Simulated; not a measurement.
# Ca3Te2: results and run times by method

Ca3Te2 has 5 atoms, and is taken here as neutral and with spin multiplicity 1. A run at the CCSD(T)/def2-SVP level (124 basis functions) needed 25 s, on 4 threads of an Arm Neoverse V2, building on an earlier run.

Neighbour distances: Ca–Te 2.87 to 3.02 Å, Ca–Ca 3.50 to 3.73 Å. Single points, computed with an electronic-structure code. Settings: no search from other starts; core potential; started from an earlier run. Hardware for each run: 4 threads of an Arm Neoverse V2.

| Method | Basis | Energy (hartree) | Correlation energy (hartree) | HOMO–LUMO gap (eV) | Dipole (D) | Wall time | Notes |
| --- | --- | --- | --- | --- | --- | --- | --- |
| PBE-D4 | def2-TZVP (208 functions) | −2568.34777 | – | 0.92 | 3.69 | 4.3 s | also forces |
| revPBE-D4 | def2-TZVP (208 functions) | −2568.80308 | – | 0.92 | – | 3.7 s |  |
| r²SCAN-D4 | def2-TZVP (208 functions) | −2569.11896 | – | 1.05 | – | 8.5 s |  |
| CAM-B3LYP-D4 | def2-TZVP (208 functions) | −2569.08542 | – | 3.32 | – | 8.0 s |  |
| PBE0-D4 | def2-TZVP (208 functions) | −2568.51824 | – | 1.90 | – | 7.0 s |  |
| PBE-QIDH | def2-TZVP (208 functions) | −2567.88161 | – | – | – | 10 s | 23 frozen orbitals |
| MP2 | def2-TZVP (208 functions) | −2566.03426 | −1.54259 | – | – | 7.0 s | 23 frozen orbitals |
| CCSD(T) | def2-SVP (124 functions) | −2564.89251 | −0.67344 | – | – | 25 s | 23 frozen orbitals |

No ratio to PBE-D4/def2-TZVP is drawn for the higher levels, since the runs differ in settings.

The CCSD(T)/def2-SVP run was launched with `dft run in.yaml --threads 4 --pin off --events-out ev --progress --plain --max-ram 4787MiB`.

Times are wall-clock times, each measured once on a host shared with other jobs, which makes it rough. The program was a development build of December 2026, and later builds may differ in speed. Results belong to these settings; their convergence is not shown here.
